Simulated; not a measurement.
# Timings for SiN2S: r²SCAN, PBE0 and more

SiN2S (SMILES [N-]=[N+]=[Si]=S) has 4 atoms, and is taken here as neutral and with spin multiplicity 1. A run at the PBE0/def2-TZVPD level (163 basis functions) took 3.6 s, on 1 thread of an Intel Xeon 6975P-C (Granite Rapids).

Neighbour distances: Si–S 2.00 Å, Si–N 1.78 Å, N–N 1.14 Å. Single points, computed with an electronic-structure code. Each run used 1 thread of an Intel Xeon 6975P-C (Granite Rapids).

| Method | Basis | Energy (hartree) | HOMO–LUMO gap (eV) | Wall time | Notes |
| --- | --- | --- | --- | --- | --- |
| r²SCAN-D4 | def2-SVP (64 functions) | −796.75272 | 1.34 | 0.83 s | no search from other starts |
| HF | STO-3G (28 functions) | −786.16393 | – | 0.12 s |  |

No cost ratio is given, since the runs differ in settings.

Another geometry was used too. Neighbour distances: Si–S 2.00 Å, Si–N 1.77 Å, N–N 1.14 Å. Single point, computed with an electronic-structure code. Settings: def2-TZVPD (163 functions). PBE0 took 3.6 s on 1 thread of an Intel Xeon 6975P-C (Granite Rapids). Result: energy −796.83691 hartree.

The PBE0/def2-TZVPD run was launched with `dft run input.yaml --threads 1 --pin off --max-ram 2610MiB --events-out events.jsonl --progress --plain --runs-dir runs`.

Each time is the wall time of a single run on a shared host, where other jobs can slow it. The times of the program are those of a development build of December 2026. Unless noted, its times include a search for a lower state from other starts. The results hold for the settings shown, and need not be converged.
